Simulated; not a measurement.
# What HF and r²SCAN cost for GaSiH2OClF2

GaSiH2OClF2 has 8 atoms, and is taken here as neutral and with spin multiplicity 1. A run at the r²SCAN-D4/def2-SVP level (120 basis functions) needed 3.3 s, on 2 threads of an Arm Neoverse V2. Every run below took under ten seconds.

Neighbour distances include: Ga–Cl 2.78 Å, Ga–O 1.90 Å, Si–F 1.60 to 1.62 Å, Si–O 1.58 Å. Single points, computed with an electronic-structure code. Each one ran with 2 threads of an Arm Neoverse V2.

| Method | Basis | Energy (hartree) | HOMO–LUMO gap (eV) | Wall time | Notes |
| --- | --- | --- | --- | --- | --- |
| r²SCAN-D4 | def2-SVP (120 functions) | −2950.00409 | 4.81 | 3.3 s | no search from other starts |
| HF | STO-3G (53 functions) | −2912.16055 | – | 1.7 s |  |

No cost ratio is given, since the runs differ in settings.

The r²SCAN-D4/def2-SVP run was launched with `dft run input.yaml --threads 2 --pin off --max-ram 4350MiB --events-out events.jsonl --progress --plain --runs-dir runs`.

Each time is the wall time of a single run on a host shared with other jobs, which makes it rough. The program was a development build of December 2026, and later builds may differ in speed. Unless noted, its times include a search for a lower state from other starts. Results belong to these settings; their convergence is not shown here.
